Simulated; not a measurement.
# C2LiOS: results and run times by method

C2LiOS (SMILES O=[C+][C]1=[S+][Li-]1) has 5 atoms, and is taken here with a charge of +1 and with spin multiplicity 3, which need not be its ground state. A run at the CCSD(T)/def2-TZVPP level (154 basis functions) took 10 min, on 1 thread of an Arm Neoverse V1.

Neighbour distances include: C–S 1.60 Å, Li–S 2.54 Å, C–O 1.15 Å, C–C 1.31 Å. Single point, computed with an electronic-structure code. Settings: def2-TZVPP (154 functions); unrestricted. CCSD(T) (8 frozen orbitals) took 10 min on 1 thread of an Arm Neoverse V1. Result: energy −556.13829 hartree, correlation energy −0.74832 hartree.

Another geometry was used too. Neighbour distances include: C–S 1.63 Å, Li–S 2.45 Å, C–O 1.15 Å, C–C 1.32 Å. Single point, computed with an electronic-structure code. Settings: def2-SVP (69 functions); unrestricted; no search from other starts. r²SCAN-D4 took 3.9 s on 1 thread of an Arm Neoverse V1. Result: energy −556.50428 hartree.

The CCSD(T)/def2-TZVPP run was launched with `dft run input.yaml --threads 1 --pin off --max-ram 2610MiB --events-out events.jsonl --progress --plain --runs-dir runs`.

Times are wall-clock times, each measured once on a shared host, where other jobs can slow it. The program was a development build of December 2026, and later builds may differ in speed. Unless noted, its times include a search for a lower state from other starts. Results belong to these settings; their convergence is not shown here.
